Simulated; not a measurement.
# C2H8AlFSi: results and run times by method

C2H8AlFSi (SMILES [CH3][AlH][CH2][SiH2]F) has 13 atoms, and is taken here as neutral and with spin multiplicity 1. A run at the CCSD(T)/def2-TZVPP level (289 basis functions) took 4.6 min, on 4 threads of an Arm Neoverse V1. Every run below took under five minutes.

Neighbour distances include: Si–F 1.61 Å, Si–C 1.84 Å, Al–C 1.95 to 1.96 Å, Si–H 1.49 Å. Single points, run with an electronic-structure code. Each one ran with 4 threads of an Arm Neoverse V1.

| Method | Basis | Energy (hartree) | Correlation energy (hartree) | HOMO–LUMO gap (eV) | Dipole (D) | Wall time | Notes |
| --- | --- | --- | --- | --- | --- | --- | --- |
| PBE-D4 | def2-TZVPP (289 functions) | −712.45946 | – | 4.80 | 1.90 | 3.3 s | also forces |
| r²SCAN-D4 | def2-TZVPP (289 functions) | −712.81626 | – | 5.40 | 1.92 | 6.5 s | also forces |
| PBE0-D4 | def2-TZVPP (289 functions) | −712.53093 | – | 6.85 | – | 4.2 s |  |
| ωB97M-V | def2-TZVPP (289 functions) | −712.84289 | – | 10.66 | 1.93 | 17 s | also forces |
| ωB97X-V | def2-TZVPP (289 functions) | −712.81941 | – | 11.11 | – | 13 s |  |
| B2PLYP | def2-TZVPP (289 functions) | −712.59113 | – | – | – | 8.0 s | 13 frozen orbitals |
| MP2 | def2-QZVPP (551 functions) | −711.75543 | −0.87146 | – | – | 34 s | 13 frozen orbitals |
| CCSD(T) | def2-TZVPP (289 functions) | −711.74955 | −0.89080 | – | – | 4.6 min | 13 frozen orbitals |

On like hardware and at like settings, r²SCAN-D4/def2-TZVPP took about 2.0 times as long as PBE-D4/def2-TZVPP, and ωB97M-V/def2-TZVPP about 5.1 times. No ratio to PBE-D4/def2-TZVPP is drawn for the other higher levels, since the runs differ in settings.

The CCSD(T)/def2-TZVPP run was launched with `dft run in.yaml --threads 4 --pin off --events-out ev --progress --plain --max-ram 10444MiB`.

Each time is the wall time of a single run on a shared host, where other jobs can slow it. The times of the program are those of a development build of December 2026. Unless noted, its times include a search for a lower state from other starts. Results belong to these settings; their convergence is not shown here.
